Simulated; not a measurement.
# How long does CCSD(T) take for CPS?

CPS has 3 atoms, and is taken here with a charge of +1 and with spin multiplicity 3, which need not be its ground state. A run at the CCSD(T)/def2-TZVPP level (115 basis functions) took 31 s, on 1 thread of an Intel Xeon at 2.5 GHz (Skylake/Cascade Lake). Every run below took under a minute.

Neighbour distances: C–S 1.54 Å, C–P 1.67 Å. Single points, computed with an electronic-structure code. Settings: unrestricted. Hardware for each run: 1 thread of an Intel Xeon at 2.5 GHz (Skylake/Cascade Lake).

| Method | Basis | Energy (hartree) | Correlation energy (hartree) | Wall time | Notes |
| --- | --- | --- | --- | --- | --- |
| PBE0 | def2-TZVPD (126 functions) | −776.98786 | – | 11 s | also forces |
| CCSD(T) | def2-TZVPP (115 functions) | −776.28788 | −0.44127 | 31 s | 11 frozen orbitals |

No cost ratio is given, since the runs differ in settings. ⟨S²⟩ of the unrestricted determinant reaches 2.44, against 2.00 for a pure spin state. The T1 diagnostic reaches 0.051, so coupled cluster is less dependable here than usual.

The CCSD(T)/def2-TZVPP run was launched with `dft run input.yaml --threads 1 --pin off --max-ram 2610MiB --events-out events.jsonl --progress --plain --runs-dir runs`.

Each time is the wall time of a single run on a shared host, where other jobs can slow it. The times of the program are those of a development build of December 2026. Unless noted, its times include a search for a lower state from other starts. The results hold for the settings shown, and need not be converged.
